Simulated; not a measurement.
Timings for C6H5BrS: r²SCAN, CCSD(T) and more

C6H5BrS (SMILES Sc1cccc(Br)c1) has 13 atoms, and is taken here as neutral and with spin multiplicity 1. A run at the CCSD(T)/def2-SVP level (159 basis functions) took 37 s, on 2 threads of an Intel Xeon 6975P-C (Granite Rapids).

Neighbour distances include: C–Br 1.89 Å, C–S 1.76 Å, C–C 1.39 to 1.40 Å, S–H 1.35 Å. Single points, computed with an electronic-structure code. Each one ran with 2 threads of an Intel Xeon 6975P-C (Granite Rapids).

Method   Basis                       Energy (hartree)  Correlation energy (hartree)  Wall time  Notes
MP2      def2-TZVPP (346 functions)  −3201.55019       −1.39693                      19 s       20 frozen orbitals
CCSD(T)  def2-SVP (159 functions)    −3200.68019       −1.23201                      37 s       20 frozen orbitals

No cost ratio is given, since the runs differ in settings.

Another geometry was used too. Neighbour distances include: C–Br 1.91 Å, C–S 1.76 Å, C–C 1.38 to 1.39 Å, S–H 1.33 Å. Single point, run with an electronic-structure code. Settings: def2-SVP (159 functions); no search from other starts. r²SCAN-D4 took 2.4 s on 2 threads of an Intel Xeon 6975P-C (Granite Rapids). Result: energy −3203.22378 hartree, HOMO–LUMO gap 4.37 eV.

The CCSD(T)/def2-SVP run was launched with:
    dft run input.yaml --threads 2 --pin off --max-ram 5220MiB --events-out events.jsonl --progress --plain --runs-dir runs

Times are wall-clock times, each measured once on a host shared with other jobs, which makes it rough. The program was a development build of December 2026, and later builds may differ in speed. Unless noted, its times include a search for a lower state from other starts. The results hold for the settings shown, and need not be converged.
